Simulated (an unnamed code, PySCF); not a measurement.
# What r²SCAN and CCSD(T) cost for C4H10FPSi

C4H10FPSi (SMILES F[SiH]1CCPCC1) has 17 atoms, and is taken here as neutral and with spin multiplicity 1. A run at the CCSD(T)/def2-SVP level (156 basis functions) took 42 s in the unnamed code, on 4 threads of an Arm Neoverse V1.

Neighbour distances include: Si–F 1.64 Å, C–P 1.88 to 1.89 Å, Si–C 1.88 Å, C–C 1.54 Å. Single points, run with the unnamed code. Each one ran with 4 threads of an Arm Neoverse V1.

| Method | Basis | Energy (hartree) | Correlation energy (hartree) | Wall time | Notes |
| --- | --- | --- | --- | --- | --- |
| MP2 | def2-TZVPP (379 functions) | −887.81598 | −1.21324 | 14 s | 15 frozen orbitals |
| CCSD(T) | def2-SVP (156 functions) | −887.15130 | −1.07327 | 42 s | 15 frozen orbitals |

No cost ratio is given, since the runs differ in settings.

Another geometry was used too. Neighbour distances include: Si–F 1.62 Å, C–P 1.86 Å, Si–C 1.90 Å, C–C 1.53 Å. NMR calculation with field gradients and fields on a grid, computed with PySCF 2.14.0 (with in-house routines). Settings: pcSseg-1 (183 functions); density fitting; PBE0. Result: mean C shielding 168.2 ppm, mean H shielding 29.56 ppm, HOMO–LUMO gap 7.54 eV.

Another geometry was used too. Neighbour distances include: Si–F 1.62 Å, C–P 1.87 to 1.88 Å, Si–C 1.90 Å, C–C 1.53 Å. Single point, computed with the unnamed code. Settings: def2-SVP (156 functions); no search from other starts. r²SCAN-D4 took 2.6 s on 4 threads of an Arm Neoverse V1. Result: energy −888.61967 hartree.

The CCSD(T)/def2-SVP run was launched with `dft run input.yaml --threads 4 --pin off --max-ram 7830MiB --events-out events.jsonl --progress --plain --runs-dir runs`.

Each time is the wall time of a single run on a shared host, where other jobs can slow it. The unnamed code was a development build of December 2026, and later builds may differ in speed. Unless noted, its times include a search for a lower state from other starts. The results hold for the settings shown, and need not be converged.
